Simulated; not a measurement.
How long does r²SCAN take for CH3BClMg?

CH3BClMg has 7 atoms, and is taken here with a charge of −1 and with spin multiplicity 1. A run at the r²SCAN-D4/def2-SVPD level (112 basis functions) took 2.4 s, on 2 threads of an Arm Neoverse V1. Every run below took under ten seconds.

Neighbour distances include: Mg–Cl 2.85 Å, B–Cl 1.87 Å, Mg–B 2.54 Å, B–C 1.43 Å. Single points, computed with an electronic-structure code. Hardware for each run: 2 threads of an Arm Neoverse V1.

Method     Basis                      Energy (hartree)  Wall time  Notes
r²SCAN-D4  def2-SVPD (112 functions)  −724.74477        2.4 s      no search from other starts
HF         STO-3G (31 functions)      −715.00119        0.12 s

No cost ratio is given, since the runs differ in settings.

The r²SCAN-D4/def2-SVPD run was launched with:
    dft run input.yaml --threads 2 --pin off --max-ram 4350MiB --events-out events.jsonl --progress --plain --runs-dir runs

Each time is the wall time of a single run on a host shared with other jobs, which makes it rough. The times of the program are those of a development build of December 2026. Unless noted, its times include a search for a lower state from other starts. The results hold for the settings shown, and need not be converged.
